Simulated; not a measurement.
# Timings for K4Cl3: PBE, RPA@PBE and more

K4Cl3 has 7 atoms, and is taken here as neutral and with spin multiplicity 2. A run at the RPA@PBE/def2-TZVP level (243 basis functions) finished in 7.5 s, on 4 threads of an Intel Xeon 6975P-C (Granite Rapids), building on an earlier run. Every run below took under a minute.

Neighbour distances: K–K 4.44 to 5.07 Å, K–Cl 2.84 to 2.85 Å. Single points, computed with an electronic-structure code. Settings: def2-TZVP (243 functions); unrestricted; no search from other starts; started from an earlier run. Each one ran with 4 threads of an Intel Xeon 6975P-C (Granite Rapids).

| Method | Energy (hartree) | Correlation energy (hartree) | Dipole (D) | Wall time | Notes |
| --- | --- | --- | --- | --- | --- |
| PBE-D4 | −3779.23949 | – | 1.36 | 3.9 s | also forces |
| r²SCAN-D4 | −3780.44870 | – | – | 9.5 s |  |
| B3LYP-D4 | −3780.79337 | – | – | 7.0 s |  |
| BHLYP-D4 | −3780.73596 | – | – | 9.0 s |  |
| PBE0-D4 | −3779.54822 | – | – | 8.0 s |  |
| PBE-QIDH | −3778.90319 | – | – | 11 s | 35 frozen orbitals |
| MP2 | −3776.74739 | −1.22754 | – | 6.0 s | 35 frozen orbitals |
| RPA@PBE | −3777.41387 | −1.94479 | – | 7.5 s | 35 frozen orbitals |

No ratio to PBE-D4 is drawn for the higher levels, since the runs differ in settings.

The RPA@PBE run was launched with `dft run in.yaml --threads 4 --pin off --events-out ev --progress --plain --max-ram 4787MiB`.

Times are wall-clock times, each measured once on a shared host, where other jobs can slow it. The times of the program are those of a development build of December 2026. The results hold for the settings shown, and need not be converged.
